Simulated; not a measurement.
# The cost of calculations on C6H14O

C6H14O (SMILES CCC(C)(O)CC) has 21 atoms, and is taken here as neutral and with spin multiplicity 1. A run at the CCSD(T)/def2-TZVPP level (413 basis functions) took 20 s, on one NVIDIA H100 GPU and 2 threads of an AMD EPYC 7R13 (Zen 3). Every run below took under a minute.

Neighbour distances: C–O 1.43 Å, C–C 1.52 to 1.53 Å, O–H 0.96 Å, C–H 1.09 to 1.10 Å. Single points, run with an electronic-structure code. Each one ran with one NVIDIA H100 GPU and 2 threads of an AMD EPYC 7R13 (Zen 3).

| Method | Basis | Energy (hartree) | Correlation energy (hartree) | HOMO–LUMO gap (eV) | Dipole (D) | Wall time | Notes |
| --- | --- | --- | --- | --- | --- | --- | --- |
| LDA | def2-TZVPP (413 functions) | −309.62777 | – | 6.14 | – | 2.6 s |  |
| BLYP-D4 | def2-TZVPP (413 functions) | −312.28972 | – | 6.10 | – | 3.5 s |  |
| B97M-V | def2-TZVPP (413 functions) | −312.40921 | – | 6.83 | – | 5.5 s |  |
| r²SCAN-D4 | def2-TZVPP (413 functions) | −312.23790 | – | 7.18 | 1.38 | 4.8 s | also forces |
| HSE06-D4 | def2-TZVPP (413 functions) | −312.03998 | – | 7.83 | – | 4.2 s |  |
| PBE0-D4 | def2-TZVPP (413 functions) | −312.05995 | – | 8.60 | – | 2.4 s |  |
| r²SCAN0-D4 | def2-TZVPP (413 functions) | −312.21160 | – | 9.27 | – | 4.9 s |  |
| B2PLYP | def2-TZVPP (413 functions) | −312.13867 | – | – | – | 3.7 s | 7 frozen orbitals |
| MP2 | def2-QZVPP (819 functions) | −311.75096 | −1.39138 | – | – | 11 s | 7 frozen orbitals |
| RPA@PBE | def2-TZVPP (413 functions) | −312.43501 | −2.15830 | – | – | 3.7 s | 7 frozen orbitals |
| CCSD(T) | def2-TZVPP (413 functions) | −311.77197 | −1.42698 | – | – | 20 s | 7 frozen orbitals |

No ratio to LDA/def2-TZVPP is drawn for the higher levels, because of different settings or a GPU on a shared host.

The CCSD(T)/def2-TZVPP run was launched with `dft run in.yaml --threads 2 --pin off --events-out ev --progress --plain --max-ram 22528MiB --backend cuda --devices 0, --max-vram 18GiB`.

Times are wall-clock times, each measured once on a host shared with other jobs, which makes it rough. Other jobs may have used the GPU too. The program was a development build of December 2026, and later builds may differ in speed. Unless noted, its times include a search for a lower state from other starts. The results hold for the settings shown, and need not be converged.
